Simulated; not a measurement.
# What LDA and CCSD(T) cost for C2H9NSi2

C2H9NSi2 (SMILES C[SiH2]N=C[SiH3]) has 14 atoms, and is taken here as neutral and with spin multiplicity 1. A run at the CCSD(T)/def2-TZVPP level (303 basis functions) needed 12 min, on 4 threads of an Intel Xeon Platinum 8488C (Sapphire Rapids).

Neighbour distances include: Si–N 1.74 Å, Si–C 1.86 to 1.92 Å, C–N 1.26 Å, Si–H 1.49 to 1.50 Å. Single points, run with an electronic-structure code. Each run used 4 threads of an Intel Xeon Platinum 8488C (Sapphire Rapids).

| Method | Basis | Energy (hartree) | Correlation energy (hartree) | HOMO–LUMO gap (eV) | Dipole (D) | Wall time | Notes |
| --- | --- | --- | --- | --- | --- | --- | --- |
| LDA | def2-TZVPP (303 functions) | −711.86362 | – | 2.68 | – | 1.3 s |  |
| BLYP-D4 | def2-TZVPP (303 functions) | −715.37672 | – | 2.85 | – | 1.9 s |  |
| B97M-V | def2-TZVPP (303 functions) | −715.26911 | – | 3.38 | – | 6.0 s |  |
| r²SCAN-D4 | def2-TZVPP (303 functions) | −715.28922 | – | 3.19 | 0.77 | 3.7 s | also forces |
| HSE06-D4 | def2-TZVPP (303 functions) | −714.99697 | – | 4.33 | – | 3.2 s |  |
| PBE0-D4 | def2-TZVPP (303 functions) | −715.01900 | – | 5.11 | – | 2.9 s |  |
| ωB97X-V | def2-TZVPP (303 functions) | −715.29184 | – | 9.71 | – | 6.5 s |  |
| PBE-QIDH | def2-TZVPP (303 functions) | −714.81987 | – | – | – | 6.0 s | 13 frozen orbitals |
| MP2 | def2-QZVPP (581 functions) | −714.22585 | −0.84231 | – | – | 48 s | 13 frozen orbitals |
| RPA@PBE | def2-TZVPP (303 functions) | −714.68006 | −1.38880 | – | – | 5.5 s | 13 frozen orbitals |
| CCSD(T) | def2-TZVPP (303 functions) | −714.24515 | −0.88621 | – | – | 12 min | 13 frozen orbitals |

On like hardware and at like settings, PBE-QIDH/def2-TZVPP took about 4.6 times as long as LDA/def2-TZVPP, RPA@PBE/def2-TZVPP about 4.2 times and CCSD(T)/def2-TZVPP about 560 times. No ratio to LDA/def2-TZVPP is drawn for r²SCAN-D4/def2-TZVPP or MP2/def2-QZVPP, since the runs differ in settings.

The CCSD(T)/def2-TZVPP run was launched with `dft run in.yaml --threads 4 --pin off --events-out ev --progress --plain --max-ram 10444MiB`.

Each time is the wall time of a single run on a host shared with other jobs, which makes it rough. The times of the program are those of a development build of December 2026. Unless noted, its times include a search for a lower state from other starts. The results hold for the settings shown, and need not be converged.
